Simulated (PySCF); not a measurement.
# Timings for C6H11GeN: CAM-B3LYP and PBE0

C6H11GeN (SMILES CN=CC1=C[CH2][GeH2][CH2]1) has 19 atoms, and is taken here as neutral and with spin multiplicity 1. An NMR calculation at the PBE0/pcSseg-1 level (215 basis functions) finished in 44 s in PySCF, on 1 thread of an Arm Neoverse V1. Every run below took under five minutes.

Neighbour distances include: Ge–C 1.97 Å, C–N 1.27 to 1.43 Å, C–C 1.35 to 1.51 Å, Ge–H 1.54 Å. NMR calculations, computed with PySCF 2.14.0 (with in-house routines). Settings: pcSseg-1 (215 functions); density fitting. Each run used 1 thread of an Arm Neoverse V1.

| Method | Mean C shielding (ppm) | Mean H shielding (ppm) | HOMO–LUMO gap (eV) | Wall time | Notes |
| --- | --- | --- | --- | --- | --- |
| CAM-B3LYP | 92.7 | 27.71 | 8.53 | 67 s |  |
| PBE0 | 94.9 | 27.48 | 6.12 | 44 s | continuum solvent, methanol |

No cost ratio is given, since the runs differ in settings.

Each time is the wall time of a single run on a host shared with other jobs, which makes it rough. The results hold for the settings shown, and need not be converged.
